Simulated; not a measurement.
# The cost of calculations on Ga14P13H34

Ga14P13H34 has 61 atoms, and is taken here as neutral and with spin multiplicity 2. A run at the PBE0-D4/def2-SVP level (852 basis functions) finished in 45 s, on one NVIDIA H100 GPU and 11 threads of an AMD EPYC 7R13 (Zen 3). Every run below took under a minute.

Neighbour distances: Ga–P 2.34 to 2.45 Å, Ga–H 1.57 to 1.60 Å, P–H 1.43 to 1.44 Å. Single points, run with an electronic-structure code. Settings: def2-SVP (852 functions); unrestricted; no search from other starts; density fitting. Hardware for each run: one NVIDIA H100 GPU and 11 threads of an AMD EPYC 7R13 (Zen 3).

| Method | Energy (hartree) | Wall time | Notes |
| --- | --- | --- | --- |
| BLYP-D4 | −31402.85349 | 16 s | started from an earlier run |
| PBE-D4 | −31395.78335 | 17 s | started from an earlier run |
| PBE0-D4 | −31396.78001 | 45 s |  |

No ratio to PBE-D4 is drawn for PBE0-D4, since the runs differ in settings.

The PBE0-D4 run was launched with `dft run in.yaml --threads 11 --pin off --events-out ev --progress --plain --max-ram 174080MiB --backend cuda --devices 0, --max-vram 75GiB`.

Times are wall-clock times, each measured once on a shared host, where other jobs can slow it. The program was a development build of December 2026, and later builds may differ in speed. The results hold for the settings shown, and need not be converged.
